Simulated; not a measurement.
# The cost of calculations on C2H3CaP

C2H3CaP has 7 atoms, and is taken here as neutral and with spin multiplicity 1. A run at the r²SCAN-D4/def2-SVP level (85 basis functions) needed 2.6 s, on 2 threads of an Arm Neoverse V1. Every run below took under ten seconds.

Neighbour distances: Ca–P 2.61 Å, C–P 1.62 Å, C–C 1.48 Å, C–H 1.09 to 1.10 Å. Single points, computed with an electronic-structure code. Hardware for each run: 2 threads of an Arm Neoverse V1.

| Method | Basis | Energy (hartree) | Wall time | Notes |
| --- | --- | --- | --- | --- |
| r²SCAN-D4 | def2-SVP (85 functions) | −1096.48277 | 2.6 s | no search from other starts |
| HF | STO-3G (35 functions) | −1083.30013 | 0.16 s |  |

No ratio is drawn from the two times, since the runs differ in settings.

The r²SCAN-D4/def2-SVP run was launched with `dft run input.yaml --threads 2 --pin off --max-ram 4350MiB --events-out events.jsonl --progress --plain --runs-dir runs`.

Each time is the wall time of a single run on a host shared with other jobs, which makes it rough. The times of the program are those of a development build of December 2026. Unless noted, its times include a search for a lower state from other starts. Results belong to these settings; their convergence is not shown here.
